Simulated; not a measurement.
The cost of calculations on C16H11NS

C16H11NS (SMILES SC1=Nc2c(c3ccccc3c3ccccc23)C1) has 29 atoms, and is taken here as neutral and with spin multiplicity 1. A run at the r²SCAN-D4/def2-SVP level (311 basis functions) took 5.7 s, on 8 threads of an Intel Xeon Platinum 8259CL (Cascade Lake). Every run below took under ten seconds.

Neighbour distances include: C–S 1.74 Å, C–N 1.28 to 1.39 Å, C–C 1.37 to 1.51 Å, S–H 1.34 Å. Single points, run with an electronic-structure code. Each run used 8 threads of an Intel Xeon Platinum 8259CL (Cascade Lake).

Method     Basis                     Energy (hartree)  HOMO–LUMO gap (eV)  Wall time  Notes
r²SCAN-D4  def2-SVP (311 functions)  −1068.28879       2.87                5.7 s      no search from other starts
HF         STO-3G (105 functions)    −1051.80313       –                   1.3 s

No cost ratio is given, since the runs differ in settings.

The r²SCAN-D4/def2-SVP run was launched with:
    dft run input.yaml --threads 8 --pin off --max-ram 20880MiB --events-out events.jsonl --progress --plain --runs-dir runs

Each time is the wall time of a single run on a host shared with other jobs, which makes it rough. The program was a development build of December 2026, and later builds may differ in speed. Unless noted, its times include a search for a lower state from other starts. Results belong to these settings; their convergence is not shown here.
